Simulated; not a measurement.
# The cost of calculations on AlSiNHCl

AlSiNHCl (SMILES N#[Si][AlH][Cl]) has 5 atoms, and is taken here as neutral and with spin multiplicity 1. A run at the r²SCAN-D4/def2-SVP level (73 basis functions) needed 0.56 s, on 2 threads of an Intel Xeon 6975P-C (Granite Rapids). Every run below took under ten seconds.

Neighbour distances: Al–Cl 2.03 Å, Al–Si 2.41 Å, Si–N 1.57 Å, Al–H 1.57 Å. Single points, computed with an electronic-structure code. Each run used 2 threads of an Intel Xeon 6975P-C (Granite Rapids).
- r²SCAN-D4 (def2-SVP, 73 functions; no search from other starts): 0.56 s; energy −1046.96776 hartree, HOMO–LUMO gap 2.85 eV
- HF (STO-3G, 33 functions): 0.10 s; energy −1033.45671 hartree

No cost ratio is given, since the runs differ in settings.

The r²SCAN-D4/def2-SVP run was launched with `dft run input.yaml --threads 2 --pin off --max-ram 4350MiB --events-out events.jsonl --progress --plain --runs-dir runs`.

Each time is the wall time of a single run on a shared host, where other jobs can slow it. The times of the program are those of a development build of December 2026. Unless noted, its times include a search for a lower state from other starts. The results hold for the settings shown, and need not be converged.
